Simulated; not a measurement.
# What PBE and CCSD(T) cost for SiN2H4F

SiN2H4F has 8 atoms, and is taken here with a charge of +1 and with spin multiplicity 1. A run at the CCSD(T)/def2-SVP level (80 basis functions) finished in 4.8 s, on 1 thread of an Arm Neoverse V1.

Neighbour distances: Si–F 1.57 Å, Si–N 1.64 Å, N–H 1.02 Å. Single points, run with an electronic-structure code. Settings: def2-SVP (80 functions). Hardware for each run: 1 thread of an Arm Neoverse V1.

| Method | Energy (hartree) | Correlation energy (hartree) | Wall time | Notes |
| --- | --- | --- | --- | --- |
| BLYP | −500.78293 | – | 1.9 s |  |
| PBE | −500.45387 | – | 1.9 s |  |
| r²SCAN | −500.70326 | – | 3.9 s |  |
| HF | −499.21017 | – | 0.62 s |  |
| B3LYP | −500.84885 | – | 2.1 s |  |
| PBE0-D4 | −500.49190 | – | 1.8 s |  |
| ωB97M-V | −500.74617 | – | 7.8 s |  |
| B2PLYP | −500.52486 | – | 3.3 s | 8 frozen orbitals |
| MP2 | −499.81315 | −0.60298 | 0.80 s | 8 frozen orbitals |
| RPA@PBE | −500.10234 | −0.93015 | 3.3 s | 8 frozen orbitals |
| CCSD(T) | −499.85278 | −0.64260 | 4.8 s | 8 frozen orbitals |

With matching settings and hardware, ωB97M-V took about 4.2 times as long as PBE, B2PLYP about 1.8 times and RPA@PBE about 1.8 times. No ratio to PBE is drawn for MP2 or CCSD(T), because of different settings or a very short run. MP2 gives 94 % of the correlation energy of CCSD(T).

The CCSD(T) run was launched with `dft run run.yaml --threads 1 --pin off --max-ram 3480MiB --events-out events.jsonl --progress --plain --runs-dir runs`.

Each time is the wall time of a single run on a shared host, where other jobs can slow it. The program was a development build of December 2026, and later builds may differ in speed. Unless noted, its times include a search for a lower state from other starts. Results belong to these settings; their convergence is not shown here.
